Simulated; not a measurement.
# Timings for C3H10MoN2O2: PBE, CCSD(T) and more

C3H10MoN2O2 has 18 atoms, and is taken here with a charge of +1 and with spin multiplicity 2. A run at the CCSD(T)/def2-TZVPP level (413 basis functions) finished in 5.1 min, on one NVIDIA H100 GPU and 4 threads of an AMD EPYC 7R13 (Zen 3). Every run below took under ten minutes.

Neighbour distances include: Mo–O 1.88 to 1.91 Å, Mo–N 1.73 Å, C–O 1.40 Å, C–N 1.42 Å. Single points, run with an electronic-structure code. Settings: unrestricted; core potential. Each one ran with one NVIDIA H100 GPU and 4 threads of an AMD EPYC 7R13 (Zen 3).

| Method | Basis | Energy (hartree) | Correlation energy (hartree) | Wall time | Notes |
| --- | --- | --- | --- | --- | --- |
| PBE-D4 | def2-TZVPP (413 functions) | −448.08452 | – | 11 s |  |
| r²SCAN-D4 | def2-TZVPP (413 functions) | −448.31344 | – | 12 s |  |
| B3LYP-D4 | def2-TZVPP (413 functions) | −448.51320 | – | 9.0 s |  |
| PBE0-D4 | def2-TZVPP (413 functions) | −448.01580 | – | 9.0 s |  |
| ωB97M-V | def2-TZVPP (413 functions) | −448.18193 | – | 19 s |  |
| B2PLYP | def2-TZVPP (413 functions) | −448.07822 | – | 14 s | 7 frozen orbitals |
| MP2 | def2-QZVPP (780 functions) | −447.57141 | −2.05312 | 46 s | 7 frozen orbitals |
| CCSD(T) | def2-TZVPP (413 functions) | −447.54505 | −2.04998 | 5.1 min | 7 frozen orbitals |

No ratio to PBE-D4/def2-TZVPP is drawn for the higher levels, because of different settings or searches for a lower state. ⟨S²⟩ of the unrestricted determinant reaches 1.45, against 0.75 for a pure spin state. The T1 diagnostic reaches 0.047, so coupled cluster is less dependable here than usual.

The CCSD(T)/def2-TZVPP run was launched with `dft run in.yaml --threads 4 --pin off --events-out ev --progress --plain --max-ram 66560MiB --backend cuda --devices 0, --max-vram 37GiB`.

Each time is the wall time of a single run on a host shared with other jobs, which makes it rough. Other jobs may have used the GPU too. The program was a development build of December 2026, and later builds may differ in speed. Unless noted, its times include a search for a lower state from other starts. Results belong to these settings; their convergence is not shown here.
